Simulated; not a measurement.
# InN2H9 at 3 levels of theory: results, times and hardware

InN2H9 has 12 atoms, and is taken here as neutral and with spin multiplicity 3, which need not be its ground state. A run at the PBE0-D4/def2-TZVP level (166 basis functions) needed 8.5 s, on 4 threads of an Arm Neoverse V1. Every run below took under a minute.

Neighbour distances: In–N 2.54 to 2.55 Å, In–H 1.75 Å, N–H 1.02 Å. Single points, run with an electronic-structure code. Settings: def2-TZVP (166 functions); unrestricted; no search from other starts; core potential. Each run used 4 threads of an Arm Neoverse V1.
- PBE-D4 (started from an earlier run): 3.2 s; energy −304.75157 hartree
- r²SCAN-D4 (started from an earlier run): 14 s; energy −304.88648 hartree
- PBE0-D4: 8.5 s; energy −304.74367 hartree

No ratio to PBE-D4 is drawn for r²SCAN-D4 or PBE0-D4, because of different settings or a start from an earlier run.

The PBE0-D4 run was launched with `dft run in.yaml --threads 4 --pin off --events-out ev --progress --plain --max-ram 3916MiB`.

Times are wall-clock times, each measured once on a host shared with other jobs, which makes it rough. The times of the program are those of a development build of December 2026. The results hold for the settings shown, and need not be converged.
